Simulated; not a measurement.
What LDA and CCSD(T) cost for C3H10OSi

C3H10OSi (SMILES CC[SiH2]CO) has 15 atoms, and is taken here as neutral and with spin multiplicity 1. A run at the CCSD(T)/def2-TZVPP level (306 basis functions) took 9.8 min, on 4 threads of an AMD EPYC 7B13 (Zen 3). Every run below took under ten minutes.

Neighbour distances include: Si–C 1.88 to 1.89 Å, C–O 1.42 Å, C–C 1.53 Å, Si–H 1.49 Å. Single points, computed with an electronic-structure code. Each run used 4 threads of an AMD EPYC 7B13 (Zen 3).

Method        Basis                       Energy (hartree)  Correlation energy (hartree)  HOMO–LUMO gap (eV)  Dipole (D)  Wall time  Notes
LDA           def2-TZVPP (306 functions)  −482.27553        –                             5.28                –           1.5 s
BLYP-D4       def2-TZVPP (306 functions)  −485.06105        –                             5.36                –           2.6 s
B97M-V        def2-TZVPP (306 functions)  −485.03811        –                             6.00                –           9.0 s
r²SCAN-D4     def2-TZVPP (306 functions)  −484.99435        –                             6.24                1.84        4.7 s      also forces
CAM-B3LYP-D4  def2-TZVPP (306 functions)  −485.05326        –                             10.05               –           3.7 s
HSE06-D4      def2-TZVPP (306 functions)  −484.77090        –                             6.99                –           3.6 s
PBE0-D4       def2-TZVPP (306 functions)  −484.78952        –                             7.77                –           3.6 s
PBE-QIDH      def2-TZVPP (306 functions)  −484.67082        –                             –                   –           6.5 s      9 frozen orbitals
MP2           def2-QZVPP (598 functions)  −484.28168        −0.96255                      –                   –           29 s       9 frozen orbitals
RPA@PBE       def2-TZVPP (306 functions)  −484.76715        −1.52327                      –                   –           6.0 s      9 frozen orbitals
CCSD(T)       def2-TZVPP (306 functions)  −484.29354        −0.99281                      –                   –           9.8 min    9 frozen orbitals

On like hardware and at like settings, PBE-QIDH/def2-TZVPP took about 4.3 times as long as LDA/def2-TZVPP, RPA@PBE/def2-TZVPP about 4.0 times and CCSD(T)/def2-TZVPP about 390 times. No ratio to LDA/def2-TZVPP is drawn for r²SCAN-D4/def2-TZVPP or MP2/def2-QZVPP, since the runs differ in settings.

The CCSD(T)/def2-TZVPP run was launched with:
    dft run in.yaml --threads 4 --pin off --events-out ev --progress --plain --max-ram 10444MiB

Each time is the wall time of a single run on a host shared with other jobs, which makes it rough. The times of the program are those of a development build of December 2026. Unless noted, its times include a search for a lower state from other starts. Results belong to these settings; their convergence is not shown here.
